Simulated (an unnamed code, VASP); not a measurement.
What PBE cost for MgAl2

The system is a crystal of composition MgAl2.

Starting cell: 3 atoms, space group P-3m1, edges of 2.934, 2.934 and 7.203 Å, angles of 90°, 90° and 120°, 17.90 Å³ per atom. Relaxations of cell and atoms, computed with the unnamed code. Settings: plane waves to 420 eV with PAW; no spin polarisation.

Method  k mesh   Relaxed volume (Å³/atom)  Gap (eV)  Wall time  Hardware
PBE     18×18×8  18.51                     none      76 s       1 thread, Arm Neoverse V2
PBEsol  18×18×6  18.15                     none      3.1 min    1 thread, Intel Xeon at 2.5 GHz (Skylake/Cascade Lake)

No ratio is drawn from the two times, since the runs differ in hardware and settings.

Another cell: 3 atoms, space group P-3m1, edges of 2.959, 2.959 and 7.264 Å, angles of 90°, 90° and 120°, 18.36 Å³ per atom. Single point with forces, stress and fields on a grid, computed with VASP 6.6.1. Settings: plane waves to 520 eV with PAW (Al, Mg); an 18×18×6 k mesh; no spin polarisation; r²SCAN. Result: no gap, pressure −1.7 GPa.

Each step of the r²SCAN run was launched with:
    mpirun -np 1 vasp_std > vasp.out

Times are wall-clock times, each measured once on a host shared with other jobs, which makes it rough. The unnamed code was a development build of December 2026, and later builds may differ in speed. Results belong to these settings; their convergence is not shown here.
